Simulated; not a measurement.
# Al2O3: results and run times by method

Al2O3 has 5 atoms, and is taken here as neutral and with spin multiplicity 1. A run at the PBE-QIDH/def2-TZVP level (167 basis functions) took 4.0 s, on 4 threads of an Arm Neoverse V1, building on an earlier run. Every run below took under ten seconds.

Neighbour distances: Al–Al 2.42 Å, Al–O 1.67 to 1.86 Å. Single points, run with an electronic-structure code. Settings: def2-TZVP (167 functions); no search from other starts; started from an earlier run. Hardware for each run: 4 threads of an Arm Neoverse V1.

| Method | Energy (hartree) | HOMO–LUMO gap (eV) | Dipole (D) | Wall time | Notes |
| --- | --- | --- | --- | --- | --- |
| PBE-D4 | −710.24161 | – | 7.48 | 1.6 s | also forces |
| r²SCAN-D4 | −710.56981 | 0.10 | – | 3.2 s |  |
| HSE06-D4 | −710.22059 | 0.43 | – | 2.2 s |  |
| PBE0-D4 | −710.24017 | 1.09 | – | 2.9 s |  |
| PBE-QIDH | −710.02201 | – | – | 4.0 s | 13 frozen orbitals |

No ratio to PBE-D4 is drawn for the higher levels, since the runs differ in settings.

The PBE-QIDH run was launched with `dft run in.yaml --threads 4 --pin off --events-out ev --progress --plain --max-ram 4787MiB`.

Each time is the wall time of a single run on a shared host, where other jobs can slow it. The program was a development build of December 2026, and later builds may differ in speed. The results hold for the settings shown, and need not be converged.
